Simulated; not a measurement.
The cost of calculations on CH6FInSn

CH6FInSn (SMILES [CH3][In]([F])[SnH3]) has 10 atoms, and is taken here as neutral and with spin multiplicity 1. A run at the CCSD(T)/def2-SVP level (110 basis functions) needed 17 s, on 2 threads of an Intel Xeon 6975P-C (Granite Rapids). Every run below took under a minute.

Neighbour distances include: In–Sn 2.80 Å, In–F 1.99 Å, In–C 2.17 Å, Sn–H 1.72 Å. Single points, run with an electronic-structure code. Settings: core potential. Hardware for each run: 2 threads of an Intel Xeon 6975P-C (Granite Rapids).

Method   Basis                       Energy (hartree)  Correlation energy (hartree)  HOMO–LUMO gap (eV)  Dipole (D)  Wall time  Notes
PBE0     def2-TZVPD (243 functions)  −545.93970        –                             5.50                3.34        9.3 s      also forces
MP2      def2-TZVPP (246 functions)  −544.50295        −1.05609                      –                   –           5.7 s      10 frozen orbitals
CCSD(T)  def2-SVP (110 functions)    −543.85883        −0.60189                      –                   –           17 s       10 frozen orbitals

No ratio to PBE0/def2-TZVPD is drawn for MP2/def2-TZVPP or CCSD(T)/def2-SVP, since the runs differ in settings.

Another geometry was used too. Neighbour distances include: In–Sn 2.81 Å, In–F 1.98 Å, In–C 2.24 Å, Sn–H 1.70 to 1.71 Å. Single point, computed with an electronic-structure code. Settings: def2-SVP (110 functions); no search from other starts; core potential. r²SCAN-D4 took 1.6 s on 2 threads of an Intel Xeon 6975P-C (Granite Rapids). Result: energy −545.96862 hartree, HOMO–LUMO gap 4.26 eV.

The CCSD(T)/def2-SVP run was launched with:
    dft run input.yaml --threads 2 --pin off --max-ram 4350MiB --events-out events.jsonl --progress --plain --runs-dir runs

Times are wall-clock times, each measured once on a shared host, where other jobs can slow it. The program was a development build of December 2026, and later builds may differ in speed. Unless noted, its times include a search for a lower state from other starts. Results belong to these settings; their convergence is not shown here.
